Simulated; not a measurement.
# What PBE and r²SCAN cost for Ti8O15

The system is a supercell of composition Ti8O15 with a charge of +1 per cell. A run at the r²SCAN level (23 atoms, 1×1×1 shifted k mesh) finished in 9.0 s, on 8 threads of an Arm Neoverse V2. Every run below took under ten seconds.

Cell: 23 atoms, edges of 7.597, 7.597 and 5.545 Å, angles of 110°, 110° and 90°, 12.17 Å³ per atom. Single points with forces, run with an electronic-structure code. Settings: a 1×1×1 shifted k mesh; spin-polarised; total moment held. Each one ran with 8 threads of an Arm Neoverse V2.

| Method | Basis | Gap (eV) | Largest force (eV/Å) | Net moment (μB) | Wall time |
| --- | --- | --- | --- | --- | --- |
| LDA | PAW (an earlier set), 420 eV | 0.26 | – | 1.00 | 4.2 s |
| PBE | PAW (an earlier set), 550 eV | 0.35 | 0.007 | 1.00 | 4.5 s |
| r²SCAN | PAW (an earlier set), 500 eV | 0.55 | 0.192 | 1.00 | 9.0 s |

No ratio to PBE is drawn for r²SCAN, since the runs differ in settings.

The r²SCAN run was launched with `dft run input.yaml --threads 8 --pin off --max-ram 18841MiB --backend cpu --events-out ev --progress --plain --runs-dir out`.

Each time is the wall time of a single run on a host shared with other jobs, which makes it rough. The program was a development build of December 2026, and later builds may differ in speed. With spin, its times can include a search for a lower state. Gaps lie between the cell's highest filled and lowest empty level on the k mesh. The 1×1×1 mesh is coarse, and a denser one would cost more. Some runs may not have reached the lowest state. Results belong to these settings; their convergence is not shown here.
